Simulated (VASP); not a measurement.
# The cost of calculations on ScF3

The system is a sheet of composition ScF3. A run at the r²SCAN level (4 atoms, 8×6×1 k mesh) needed 19 min in VASP, with 1 MPI rank on an Intel Xeon (Emerald Rapids).

Cell: 4 atoms, edges of 3.214, 4.060 and 28.424 Å, angles of 90°. Single points with forces and stress, run with VASP 6.6.1. Settings: an 8×6×1 k mesh; no spin polarisation.

| Method | Basis | Gap (eV) | Largest force (eV/Å) | Wall time | Hardware |
| --- | --- | --- | --- | --- | --- |
| PBE | PAW (F, Sc_sv), 520 eV | 6.09 | 0.094 | 3.5 min | 1 MPI rank, AMD EPYC (Zen 5) |
| r²SCAN | PAW (F, Sc_sv), 580 eV | 6.82 | 0.136 | 19 min | 1 MPI rank, Intel Xeon (Emerald Rapids) |

No cost ratio is given, since the runs differ in hardware and settings. The time of r²SCAN includes a first step with PBE, which took 5.0 min.

Each step of the r²SCAN run was launched with `mpirun -np 1 vasp_std > vasp.out`.

Each time is the wall time of a single run on a host shared with other jobs, which makes it rough. Gaps are read on the k mesh, which can miss the band edges. The results hold for the settings shown, and need not be converged.
